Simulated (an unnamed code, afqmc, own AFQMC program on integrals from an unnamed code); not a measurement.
The cost of calculations on Ge2Si3H10

Ge2Si3H10 has 15 atoms, and is taken here as neutral and with spin multiplicity 1. A run at the CCSD(T)/def2-TZVPP level (362 basis functions) took 11 s in the unnamed code, on one NVIDIA H100 GPU and 1 thread of an AMD EPYC 7R13 (Zen 3).

Neighbour distances include: Ge–Ge 2.45 Å, Ge–Si 2.40 Å, Si–Si 2.35 Å, Ge–H 1.54 Å. Single points, run with the unnamed code. Hardware for each run: one NVIDIA H100 GPU and 1 thread of an AMD EPYC 7R13 (Zen 3).

Method   Basis                       Energy (hartree)  Correlation energy (hartree)  Wall time  Notes
PBE      def2-TZVP (267 functions)   −5027.45066       –                             3.3 s      unrestricted
r²SCAN   def2-TZVP (267 functions)   −5028.44976       –                             4.2 s      unrestricted
HF       def2-SVP (168 functions)    −5022.56656       –                             2.3 s      unrestricted
B3LYP    def2-TZVP (267 functions)   −5028.70581       –                             4.1 s      unrestricted
PBE0     def2-TZVP (267 functions)   −5027.65671       –                             6.0 s      unrestricted
ωB97M-V  def2-TZVP (267 functions)   −5028.21656       –                             9.0 s      unrestricted
B2PLYP   def2-TZVP (267 functions)   −5027.32765       –                             4.7 s      43 frozen orbitals; unrestricted
MP2      def2-QZVPP (688 functions)  −5024.16084       −0.65053                      10 s       43 frozen orbitals
CCSD(T)  def2-TZVPP (362 functions)  −5024.13087       −0.73009                      11 s       43 frozen orbitals

No ratio to PBE/def2-TZVP is drawn for the higher levels, because of different settings or searches for a lower state.

The geometry is the same as above. Single point, run with afqmc (an in-house AFQMC program). Settings: def2-SVP (168 functions); 30 correlated electrons; integrals made beforehand. AFQMC/CISD (phaseless, with the CISD trial state; statistical error 0.39 millihartree) result: energy −5023.17224 hartree.

The CCSD(T)/def2-TZVPP run was launched with:
    dft run in.yaml --threads 1 --pin off --events-out ev --progress --plain --max-ram 16896MiB --backend cuda --devices 0, --max-vram 18GiB

Times are wall-clock times, each measured once on a host shared with other jobs, which makes it rough. Other jobs may have used the GPU too. The times of the unnamed code are those of a development build of December 2026. Unless noted, its times include a search for a lower state from other starts. Results belong to these settings; their convergence is not shown here.
